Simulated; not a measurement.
# How long does r²SCAN take for C2H6BClMg?

C2H6BClMg has 11 atoms, and is taken here as neutral and with spin multiplicity 1. A run at the r²SCAN-D4/def2-SVP level (108 basis functions) needed 2.4 s, on 2 threads of an Arm Neoverse V1. Every run below took under ten seconds.

Neighbour distances include: Mg–Cl 2.37 Å, B–Cl 1.81 Å, Mg–C 2.18 Å, Mg–B 2.34 Å. No bond of normal length joins C2H4BClMg, H and H, which come within 0.82 Å. Single points, computed with an electronic-structure code. Each one ran with 2 threads of an Arm Neoverse V1.

| Method | Basis | Energy (hartree) | Wall time | Notes |
| --- | --- | --- | --- | --- |
| r²SCAN-D4 | def2-SVP (108 functions) | −764.48367 | 2.4 s | no search from other starts |
| HF | STO-3G (39 functions) | −754.30239 | 0.18 s |  |

No ratio is drawn from the two times, since the runs differ in settings.

The r²SCAN-D4/def2-SVP run was launched with `dft run input.yaml --threads 2 --pin off --max-ram 4350MiB --events-out events.jsonl --progress --plain --runs-dir runs`.

Each time is the wall time of a single run on a shared host, where other jobs can slow it. The program was a development build of December 2026, and later builds may differ in speed. Unless noted, its times include a search for a lower state from other starts. Results belong to these settings; their convergence is not shown here.
